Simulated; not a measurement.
# What PBE and CCSD(T) cost for Mg7

Mg7 has 7 atoms, and is taken here with a charge of +1 and with spin multiplicity 2. A run at the CCSD(T)/def2-SVP level (126 basis functions) needed 4.2 min, on 4 threads of an Arm Neoverse V2, building on an earlier run. Every run below took under five minutes.

Neighbour distances: Mg–Mg 2.96 to 3.37 Å. Single points, computed with an electronic-structure code. Settings: unrestricted; no search from other starts. Each one ran with 4 threads of an Arm Neoverse V2.

| Method | Basis | Energy (hartree) | Correlation energy (hartree) | Wall time | Notes |
| --- | --- | --- | --- | --- | --- |
| LDA | def2-TZVP (224 functions) | −1393.78617 | – | 3.6 s | started from an earlier run |
| PBE | def2-TZVP (224 functions) | −1399.52537 | – | 7.5 s | started from an earlier run; also forces |
| r²SCAN | def2-TZVP (224 functions) | −1400.17307 | – | 52 s | started from an earlier run |
| HF | STO-3G (63 functions) | −1379.22463 | – | 0.50 s |  |
| LC-ωPBE | def2-TZVP (224 functions) | −1399.77003 | – | 29 s | started from an earlier run |
| PBE0 | def2-TZVP (224 functions) | −1399.64136 | – | 17 s | started from an earlier run |
| r²SCAN0 | def2-TZVP (224 functions) | −1400.13374 | – | 72 s | started from an earlier run |
| MP2 | def2-TZVP (224 functions) | −1398.42487 | −1.36820 | 21 s | 7 frozen orbitals; started from an earlier run |
| CCSD(T) | def2-SVP (126 functions) | −1396.89040 | −0.33247 | 4.2 min | 7 frozen orbitals; started from an earlier run |

No ratio to PBE/def2-TZVP is drawn for the higher levels, since the runs differ in settings. ⟨S²⟩ of the unrestricted determinant reaches 1.65, against 0.75 for a pure spin state.

The CCSD(T)/def2-SVP run was launched with `dft run in.yaml --threads 4 --pin off --events-out ev --progress --plain --max-ram 4787MiB`.

Each time is the wall time of a single run on a shared host, where other jobs can slow it. The program was a development build of December 2026, and later builds may differ in speed. The results hold for the settings shown, and need not be converged.
